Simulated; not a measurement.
# The cost of calculations on Ga24N24HCl

The system is a slab of composition Ga24N24HCl. A run at the HSE06-D3(BJ) level (50 atoms, 1×1×1 k mesh) needed 9.9 s, on one NVIDIA H100 GPU and 4 threads of an AMD EPYC 7R13 (Zen 3). Every run below took under a minute.

Cell: 50 atoms, edges of 9.567, 10.370 and 19.182 Å, angles of 90°. Single points, run with an electronic-structure code. Settings: a 1×1×1 k mesh; no spin polarisation. Hardware for each run: one NVIDIA H100 GPU and 4 threads of an AMD EPYC 7R13 (Zen 3).

| Method | Basis | Gap (eV) | Largest force (eV/Å) | Wall time | Notes |
| --- | --- | --- | --- | --- | --- |
| PBE-D3(BJ) | PAW, 420 eV | 0.77 | 2.446 | 1.6 s | also forces |
| PBEsol | PAW, 420 eV | 0.78 | 2.668 | 2.1 s | also forces |
| r²SCAN+rVV10 | PAW, 500 eV | 1.00 | 2.853 | 17 s | also forces |
| HSE06-D3(BJ) | PAW, 420 eV | 1.79 | – | 9.9 s |  |

No ratio to PBE-D3(BJ) is drawn for r²SCAN+rVV10 or HSE06-D3(BJ), since the runs differ in settings. From PBE-D3(BJ) to HSE06-D3(BJ) the gap goes from 0.77 to 1.79 eV. The forces show that the atoms are well away from equilibrium.

Times are wall-clock times, each measured once on a host shared with other jobs, which makes it rough. Other jobs may have used the GPU too. The program was a development build of December 2026, and later builds may differ in speed. Gaps lie between the cell's highest filled and lowest empty level on the k mesh. Results belong to these settings; their convergence is not shown here.
